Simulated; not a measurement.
# Timings for LiVSiO5: PBE and r²SCAN

The system is a crystal of composition LiVSiO5. A run at the r²SCAN level (16 atoms, 4×4×5 k mesh) took 24 s, on 1 thread of an AMD EPYC 9R45 (Zen 5).

Cell: 16 atoms, space group Cmme, edges of 6.330, 6.330 and 4.629 Å, angles of 90°, 90° and 90.1°, 11.59 Å³ per atom. Single points with forces, stress, populations and field gradients, run with an electronic-structure code. Settings: a 4×4×5 k mesh; no spin polarisation. Each run used 1 thread of an AMD EPYC 9R45 (Zen 5).
- PBE (plane waves to 420 eV with PAW): 12 s; gap 1.45 eV, pressure −2.6 GPa, largest force 1.268 eV/Å
- r²SCAN (plane waves to 500 eV with PAW): 24 s; gap 1.72 eV, pressure −7.8 GPa, largest force 1.796 eV/Å

No ratio is drawn from the two times, since the runs differ in settings. The forces show that the atoms are well away from equilibrium.

The r²SCAN run was launched with `dft run input.yaml --threads 1 --pin off --max-ram 2560MiB --backend cpu --events-out ev --progress --plain --runs-dir out`.

Times are wall-clock times, each measured once on a host shared with other jobs, which makes it rough. The times of the program are those of a development build of December 2026. Gaps are read on the k mesh, which can miss the band edges. Results belong to these settings; their convergence is not shown here.
